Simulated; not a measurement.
# Timings for CH2BFOS: BLYP and r²SCAN

CH2BFOS has 7 atoms, and is taken here with a charge of +1 and with spin multiplicity 2. A run at the r²SCAN/def2-TZVPD level (218 basis functions) finished in 54 s, on 2 threads of an Arm Neoverse V1. Every run below took under a minute.

Neighbour distances include: C–S 1.79 Å, C–O 1.20 Å, B–F 1.31 Å, B–C 1.60 Å. Single points with forces, run with an electronic-structure code. Settings: unrestricted. Each run used 2 threads of an Arm Neoverse V1.

| Method | Basis | Energy (hartree) | Wall time |
| --- | --- | --- | --- |
| BLYP-D4 | cc-pVTZ (182 functions) | −637.18681 | 6.5 s |
| r²SCAN | def2-TZVPD (218 functions) | −637.07065 | 54 s |

No ratio is drawn from the two times, since the runs differ in settings.

The r²SCAN/def2-TZVPD run was launched with `dft run in.yaml --threads 2 --pin off --events-out ev --progress --plain --max-ram 4352MiB`.

Each time is the wall time of a single run on a host shared with other jobs, which makes it rough. The program was a development build of December 2026, and later builds may differ in speed. Unless noted, its times include a search for a lower state from other starts. Results belong to these settings; their convergence is not shown here.
